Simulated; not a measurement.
# The cost of calculations on CH3AlMg

CH3AlMg (SMILES [CH2][Al][Mg].[H]) has 6 atoms, and is taken here as neutral and with spin multiplicity 3, which need not be its ground state. A run at the r²SCAN-D4/def2-SVP level (65 basis functions) took 2.6 s, on 2 threads of an Arm Neoverse V1.

Neighbour distances: Mg–Al 2.69 Å, Al–C 1.95 Å, C–H 1.10 Å. No bond of normal length joins CH2AlMg and H, which come within 2.01 Å. Single points, run with an electronic-structure code. Settings: unrestricted. Each run used 2 threads of an Arm Neoverse V1.
- r²SCAN-D4 (def2-SVP, 65 functions; no search from other starts): 2.6 s; energy −482.02180 hartree
- HF (STO-3G, 26 functions): 0.22 s; energy −474.99753 hartree

No cost ratio is given, since the runs differ in settings.

The r²SCAN-D4/def2-SVP run was launched with `dft run input.yaml --threads 2 --pin off --max-ram 4350MiB --events-out events.jsonl --progress --plain --runs-dir runs`.

Each time is the wall time of a single run on a shared host, where other jobs can slow it. The times of the program are those of a development build of December 2026. Unless noted, its times include a search for a lower state from other starts. Results belong to these settings; their convergence is not shown here.
